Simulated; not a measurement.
The cost of calculations on C12H14Mn

C12H14Mn has 27 atoms, and is taken here as neutral and with spin multiplicity 2. A run at the B3LYP-D4/def2-TZVP level (501 basis functions) took 8.0 s, on one NVIDIA H100 GPU and 2 threads of an AMD EPYC 7R13 (Zen 3), building on an earlier run. Every run below took under a minute.

Neighbour distances: Mn–C 2.08 to 2.21 Å, C–C 1.44 to 1.49 Å, C–H 1.10 to 1.11 Å. Single points, run with an electronic-structure code. Settings: def2-TZVP (501 functions); unrestricted; no search from other starts; density fitting. Each one ran with one NVIDIA H100 GPU and 2 threads of an AMD EPYC 7R13 (Zen 3).

Method     Energy (hartree)  Wall time  Notes
LDA        −1610.28612       8.0 s      started from an earlier run
PBE-D4     −1616.10052       6.5 s      started from an earlier run
r²SCAN-D4  −1616.62093       6.5 s      started from an earlier run
B3LYP-D4   −1616.95881       8.0 s      started from an earlier run
PBE0-D4    −1616.13295       12 s
ωB97M-V    −1616.61872       12 s       started from an earlier run

No ratio to PBE-D4 is drawn for the higher levels, because of different settings or a start from an earlier run.

The B3LYP-D4 run was launched with:
    dft run in.yaml --threads 2 --pin off --events-out ev --progress --plain --max-ram 32768MiB --backend cuda --devices 0, --max-vram 18GiB

Times are wall-clock times, each measured once on a shared host, where other jobs can slow it. Other jobs may have used the GPU too. The times of the program are those of a development build of December 2026. The results hold for the settings shown, and need not be converged.
